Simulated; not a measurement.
C4H4ClNS2 at 2 levels of theory: results, times and hardware

C4H4ClNS2 (SMILES CSc1cc(Cl)sn1) has 12 atoms, and is taken here as neutral and with spin multiplicity 1. A run at the r²SCAN-D4/def2-SVP level (144 basis functions) took 2.1 s, on 4 threads of an Arm Neoverse V2. Every run below took under ten seconds.

Neighbour distances include: C–Cl 1.70 Å, N–S 1.63 Å, C–S 1.74 to 1.81 Å, C–N 1.31 Å. Single points, run with an electronic-structure code. Hardware for each run: 4 threads of an Arm Neoverse V2.

Method     Basis                     Energy (hartree)  Wall time  Notes
r²SCAN-D4  def2-SVP (144 functions)  −1465.40293       2.1 s      no search from other starts
HF         STO-3G (56 functions)     −1446.60222       0.24 s

No ratio is drawn from the two times, since the runs differ in settings.

The r²SCAN-D4/def2-SVP run was launched with:
    dft run input.yaml --threads 4 --pin off --max-ram 7830MiB --events-out events.jsonl --progress --plain --runs-dir runs

Each time is the wall time of a single run on a host shared with other jobs, which makes it rough. The times of the program are those of a development build of December 2026. Unless noted, its times include a search for a lower state from other starts. Results belong to these settings; their convergence is not shown here.
